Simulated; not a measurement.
How long does CCSD(T) take for PdSe2?

PdSe2 has 3 atoms, and is taken here with a charge of −1 and with spin multiplicity 2. A run at the CCSD(T)/def2-SVPD level (116 basis functions) needed 19 s, on 4 threads of an Arm Neoverse V1, building on an earlier run. Every run below took under a minute.

Neighbour distances: Pd–Se 2.43 Å, Se–Se 2.41 Å. Single points, computed with an electronic-structure code. Settings: unrestricted; no search from other starts. Each one ran with 4 threads of an Arm Neoverse V1.

Method        Basis                       Energy (hartree)  Correlation energy (hartree)  Wall time  Notes
BLYP-D4       def2-TZVPD (154 functions)  −4931.19243       –                             4.8 s      core potential; started from an earlier run
PBE-D4        def2-TZVPD (154 functions)  −4930.44494       –                             3.8 s      core potential; started from an earlier run
r²SCAN-D4     def2-TZVPD (154 functions)  −4931.15384       –                             8.5 s      core potential; started from an earlier run
HF            STO-3G (63 functions)       −9636.46647       –                             5.5 s
BHLYP-D4      def2-TZVPD (154 functions)  −4930.98595       –                             8.0 s      core potential; started from an earlier run
CAM-B3LYP-D4  def2-TZVPD (154 functions)  −4931.33256       –                             8.0 s      core potential; started from an earlier run
PBE0-D4       def2-TZVPD (154 functions)  −4930.55570       –                             6.5 s      core potential; started from an earlier run
PBE-QIDH      def2-TZVPD (154 functions)  −4929.78601       –                             10 s       18 frozen orbitals; core potential; started from an earlier run
MP2           def2-TZVPD (154 functions)  −4927.83921       −1.02835                      5.5 s      18 frozen orbitals; core potential; started from an earlier run
RPA@PBE       def2-TZVPD (154 functions)  −4928.19496       −1.45643                      6.0 s      18 frozen orbitals; core potential; started from an earlier run
CCSD(T)       def2-SVPD (116 functions)   −4927.05311       −0.86513                      19 s       18 frozen orbitals; core potential; started from an earlier run

No ratio to PBE-D4/def2-TZVPD is drawn for the higher levels, because of different settings or a start from an earlier run. The highest filled level lies above zero in at least one run, where the extra charge is then held only by the finite basis. ⟨S²⟩ of the unrestricted determinant reaches 1.77, against 0.75 for a pure spin state.

The CCSD(T)/def2-SVPD run was launched with:
    dft run in.yaml --threads 4 --pin off --events-out ev --progress --plain --max-ram 3916MiB

Times are wall-clock times, each measured once on a host shared with other jobs, which makes it rough. The times of the program are those of a development build of December 2026. The results hold for the settings shown, and need not be converged.
